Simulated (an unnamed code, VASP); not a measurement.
BeF2: results and run times by method

The system is a crystal of composition BeF2.

Starting cell: 9 atoms, space group P6_222, edges of 4.900, 4.900 and 5.380 Å, angles of 90°, 90° and 120°, 12.43 Å³ per atom. Relaxations of cell and atoms, computed with the unnamed code. Settings: no spin polarisation.

Method  Basis                         k mesh  Relaxed volume (Å³/atom)  Gap (eV)  Wall time  Hardware                                       Notes
PBE     PAW, 420 eV                   6×6×4   12.58                     8.10      34 s       1 thread, Intel Xeon 6975P-C (Granite Rapids)  also fields on a grid
r²SCAN  PAW (an earlier set), 500 eV  6×6×6   12.13                     8.96      16 s       4 threads, AMD EPYC 9R14 (Zen 4)

No cost ratio is given, since the runs differ in hardware and settings.

Another cell: 9 atoms, space group P6_222, edges of 4.855, 4.855 and 5.330 Å, angles of 90°, 90° and 60°, 12.09 Å³ per atom. Single point with forces and stress, computed with VASP 6.6.1. Settings: plane waves to 520 eV with PAW (Be, F); a 3×3×2 k mesh; no spin polarisation; PBE0 (PRECFOCK = Fast) with 1 MPI rank on an Intel Xeon Platinum 8375C (Ice Lake). Result: gap 11.23 eV, pressure 1.1 GPa, largest force 0.090 eV/Å.

Each step of the PBE0 run was launched with:
    mpirun -np 1 vasp_std > vasp.out

Times are wall-clock times, each measured once on a host shared with other jobs, which makes it rough. The unnamed code was a development build of December 2026, and later builds may differ in speed. Gaps are read on the k mesh, which can miss the band edges. The results hold for the settings shown, and need not be converged.
